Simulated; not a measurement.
# GeP2H2 at 2 levels of theory: results, times and hardware

GeP2H2 (SMILES [P]1=[Ge-][PH2]1) has 5 atoms, and is taken here with a charge of −1 and with spin multiplicity 2. A run at the r²SCAN-D4/def2-SVPD level (102 basis functions) needed 2.4 s, on 2 threads of an Intel Xeon 6975P-C (Granite Rapids).

Neighbour distances: Ge–P 2.21 to 2.66 Å, P–P 2.13 Å, P–H 1.42 to 1.44 Å. Single points, computed with an electronic-structure code. Settings: unrestricted. Each one ran with 2 threads of an Intel Xeon 6975P-C (Granite Rapids).
- r²SCAN-D4 (def2-SVPD, 102 functions; no search from other starts): 2.4 s; energy −2760.39856 hartree
- HF (STO-3G, 38 functions): 1.2 s; energy −2726.49122 hartree

No cost ratio is given, since the runs differ in settings. The highest filled level lies above zero in at least one run, where the extra charge is then held only by the finite basis. ⟨S²⟩ of the unrestricted determinant reaches 1.44, against 0.75 for a pure spin state.

The r²SCAN-D4/def2-SVPD run was launched with `dft run input.yaml --threads 2 --pin off --max-ram 4350MiB --events-out events.jsonl --progress --plain --runs-dir runs`.

Each time is the wall time of a single run on a host shared with other jobs, which makes it rough. The times of the program are those of a development build of December 2026. Unless noted, its times include a search for a lower state from other starts. Results belong to these settings; their convergence is not shown here.
